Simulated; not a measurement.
# How long does CCSD(T) take for B2N2?

B2N2 has 4 atoms, and is taken here with a charge of −1 and with spin multiplicity 2. A run at the CCSD(T)/def2-TZVPD level (148 basis functions) finished in 27 s, on 4 threads of an Arm Neoverse V1, building on an earlier run. Every run below took under a minute.

Neighbour distances: B–N 1.40 Å, B–B 1.49 Å. Single points, run with an electronic-structure code. Settings: def2-TZVPD (148 functions); unrestricted. Hardware for each run: 4 threads of an Arm Neoverse V1.
- PBE-D4 (no search from other starts; started from an earlier run): 1.0 s; energy −159.03226 hartree
- r²SCAN-D4 (no search from other starts; started from an earlier run): 2.2 s; energy −159.13987 hartree
- PBE0-D4: 1.7 s; energy −159.03057 hartree
- CCSD(T) (4 frozen orbitals; no search from other starts; started from an earlier run): 27 s; energy −158.87193 hartree, correlation energy −0.61409 hartree

No ratio to PBE-D4 is drawn for r²SCAN-D4, PBE0-D4 or CCSD(T), because of different settings or a start from an earlier run. The highest filled level lies above zero in at least one run, where the extra charge is then held only by the finite basis.

The CCSD(T) run was launched with `dft run in.yaml --threads 4 --pin off --events-out ev --progress --plain --max-ram 3916MiB`.

Each time is the wall time of a single run on a shared host, where other jobs can slow it. The program was a development build of December 2026, and later builds may differ in speed. Unless noted, its times include a search for a lower state from other starts. The results hold for the settings shown, and need not be converged.
